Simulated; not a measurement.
The cost of calculations on C3H6AlClO

C3H6AlClO has 12 atoms, and is taken here as neutral and with spin multiplicity 1. A run at the CCSD(T)/def2-SVP level (122 basis functions) finished in 7.2 s, on 2 threads of an Intel Xeon 6975P-C (Granite Rapids).

Neighbour distances include: Al–Cl 2.11 Å, Al–O 1.73 Å, Al–C 1.94 Å, C–O 1.35 Å. Single points, run with an electronic-structure code. Each run used 2 threads of an Intel Xeon 6975P-C (Granite Rapids).

Method   Basis                       Energy (hartree)  Correlation energy (hartree)  Wall time  Notes
MP2      def2-TZVPP (292 functions)  −894.58546        −0.99491                      6.9 s      14 frozen orbitals
CCSD(T)  def2-SVP (122 functions)    −893.98817        −0.86253                      7.2 s      14 frozen orbitals

No cost ratio is given, since the runs differ in settings.

Another geometry was used too. Neighbour distances include: Al–Cl 2.03 Å, Al–O 1.66 Å, Al–C 1.99 Å, C–O 1.34 Å. Single point, run with an electronic-structure code. Settings: def2-SVP (122 functions); no search from other starts. r²SCAN-D4 took 1.7 s on 2 threads of an Intel Xeon 6975P-C (Granite Rapids). Result: energy −895.35737 hartree, HOMO–LUMO gap 5.11 eV.

The CCSD(T)/def2-SVP run was launched with:
    dft run input.yaml --threads 2 --pin off --max-ram 5220MiB --events-out events.jsonl --progress --plain --runs-dir runs

Each time is the wall time of a single run on a shared host, where other jobs can slow it. The program was a development build of December 2026, and later builds may differ in speed. Unless noted, its times include a search for a lower state from other starts. Results belong to these settings; their convergence is not shown here.
